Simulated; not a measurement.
# What PBEsol and HSE06 cost for TiAl47N48

The system is a supercell of composition TiAl47N48 with a charge of +1 per cell. A run at the HSE06 level (96 atoms, 1×1×1 shifted k mesh) needed 14 s, on one NVIDIA GB200 GPU and 8 threads of an Arm Neoverse V2. Every run below took under a minute.

Cell: 96 atoms, edges of 9.341, 10.787 and 9.967 Å, angles of 90°, 10.46 Å³ per atom. Single point with forces, populations and analysis of states, run with an electronic-structure code. Settings: plane waves to 420 eV with PAW; a 1×1×1 shifted k mesh; no spin polarisation; symmetry off. HSE06 took 14 s on one NVIDIA GB200 GPU and 8 threads of an Arm Neoverse V2. Result: gap 4.92 eV, largest force 0.079 eV/Å.

Starting cell: 96 atoms, edges of 9.341, 10.787 and 9.967 Å, angles of 90°, 10.46 Å³ per atom. Its atoms' positions may differ from those above. Relaxation of the atoms, run with an electronic-structure code. Further output: populations. Settings: plane waves to 420 eV with PAW; a 1×1×1 shifted k mesh; no spin polarisation; symmetry off. PBEsol took 3.9 s on one NVIDIA GB200 GPU and 8 threads of an Arm Neoverse V2. Result: gap 3.39 eV.

The HSE06 run was launched with `dft run in.yaml --threads 8 --pin off --max-ram 118750MiB --runs-dir r --events-out ev --progress --plain --backend cuda --devices 0, --max-vram 170GiB`.

Times are wall-clock times, each measured once on a host shared with other jobs, which makes it rough. Other jobs may have used the GPU too. The times of the program are those of a development build of December 2026. Gaps lie between the cell's highest filled and lowest empty level on the k mesh. Results belong to these settings; their convergence is not shown here.
